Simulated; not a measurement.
# The cost of calculations on C3H9AlO

C3H9AlO (SMILES CC(C)[O][AlH2]) has 14 atoms, and is taken here as neutral and with spin multiplicity 1. A run at the CCSD(T)/def2-TZVPP level (292 basis functions) took 5.1 min, on 4 threads of an Arm Neoverse V1. Every run below took under ten minutes.

Neighbour distances include: Al–O 1.68 Å, C–O 1.40 Å, C–C 1.52 Å, Al–H 1.58 Å. Single points, computed with an electronic-structure code. Hardware for each run: 4 threads of an Arm Neoverse V1.

| Method | Basis | Energy (hartree) | Correlation energy (hartree) | HOMO–LUMO gap (eV) | Dipole (D) | Wall time | Notes |
| --- | --- | --- | --- | --- | --- | --- | --- |
| LDA | def2-TZVPP (292 functions) | −434.76669 | – | 4.64 | – | 1.7 s |  |
| revPBE-D4 | def2-TZVPP (292 functions) | −437.41755 | – | 4.81 | – | 2.7 s |  |
| B97M-V | def2-TZVPP (292 functions) | −437.43825 | – | 5.30 | – | 14 s |  |
| r²SCAN-D4 | def2-TZVPP (292 functions) | −437.36945 | – | 5.42 | 1.23 | 7.0 s | also forces |
| CAM-B3LYP-D4 | def2-TZVPP (292 functions) | −437.43114 | – | 9.25 | – | 4.8 s |  |
| HSE06-D4 | def2-TZVPP (292 functions) | −437.15059 | – | 6.16 | – | 4.5 s |  |
| PBE0-D4 | def2-TZVPP (292 functions) | −437.16868 | – | 6.93 | – | 3.9 s |  |
| B2PLYP | def2-TZVPP (292 functions) | −437.22726 | – | – | – | 8.0 s | 9 frozen orbitals |
| MP2 | def2-QZVPP (568 functions) | −436.67250 | −0.90553 | – | – | 36 s | 9 frozen orbitals |
| RPA@PBE | def2-TZVPP (292 functions) | −437.12301 | −1.43028 | – | – | 8.0 s | 9 frozen orbitals |
| CCSD(T) | def2-TZVPP (292 functions) | −436.68042 | −0.93030 | – | – | 5.1 min | 9 frozen orbitals |

With matching settings and hardware, B2PLYP/def2-TZVPP took about 4.7 times as long as LDA/def2-TZVPP, RPA@PBE/def2-TZVPP about 4.7 times and CCSD(T)/def2-TZVPP about 180 times. No ratio to LDA/def2-TZVPP is drawn for r²SCAN-D4/def2-TZVPP or MP2/def2-QZVPP, since the runs differ in settings.

Another geometry was used too. Neighbour distances include: Al–O 1.70 Å, C–O 1.41 Å, C–C 1.52 Å, Al–H 1.58 to 1.59 Å. Single points, run with an electronic-structure code. Settings: def2-TZVP (215 functions); no search from other starts; started from an earlier run.

| Method | Energy (hartree) | Correlation energy (hartree) | HOMO–LUMO gap (eV) | Dipole (D) | Wall time | Hardware | Notes |
| --- | --- | --- | --- | --- | --- | --- | --- |
| PBE-D4 | −437.11920 | – | 4.64 | 1.14 | 3.2 s | 2 threads, AMD EPYC 7R13 (Zen 3) | also forces |
| CCSD(T) | −436.65484 | −0.90898 | – | – | 1.8 s | 1 × NVIDIA H100 + 2 threads, AMD EPYC 7R13 (Zen 3) | 9 frozen orbitals |

No cost ratio is given, since the runs differ in hardware and settings.

The CCSD(T)/def2-TZVPP run was launched with `dft run in.yaml --threads 4 --pin off --events-out ev --progress --plain --max-ram 10444MiB`.

Each time is the wall time of a single run on a host shared with other jobs, which makes it rough. Other jobs may have used the GPU too. The times of the program are those of a development build of December 2026. Unless noted, its times include a search for a lower state from other starts. The results hold for the settings shown, and need not be converged.
